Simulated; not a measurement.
# The cost of calculations on ZnNH3

ZnNH3 has 5 atoms, and is taken here as neutral and with spin multiplicity 1. A run at the r²SCAN-D4/def2-SVP level (60 basis functions) took 2.5 s, on 1 thread of an Arm Neoverse N1. Every run below took under ten seconds.

Neighbour distances: Zn–N 1.74 Å, N–H 1.02 Å. No bond of normal length joins ZnNH, H and H, which come within 0.80 Å. Single points, run with an electronic-structure code. Each run used 1 thread of an Arm Neoverse N1.

| Method | Basis | Energy (hartree) | Wall time | Notes |
| --- | --- | --- | --- | --- |
| r²SCAN-D4 | def2-SVP (60 functions) | −1835.43309 | 2.5 s | no search from other starts |
| HF | STO-3G (26 functions) | −1812.67929 | 0.82 s |  |

No cost ratio is given, since the runs differ in settings.

The r²SCAN-D4/def2-SVP run was launched with `dft run input.yaml --threads 1 --pin off --max-ram 2610MiB --events-out events.jsonl --progress --plain --runs-dir runs`.

Each time is the wall time of a single run on a host shared with other jobs, which makes it rough. The program was a development build of December 2026, and later builds may differ in speed. Unless noted, its times include a search for a lower state from other starts. Results belong to these settings; their convergence is not shown here.
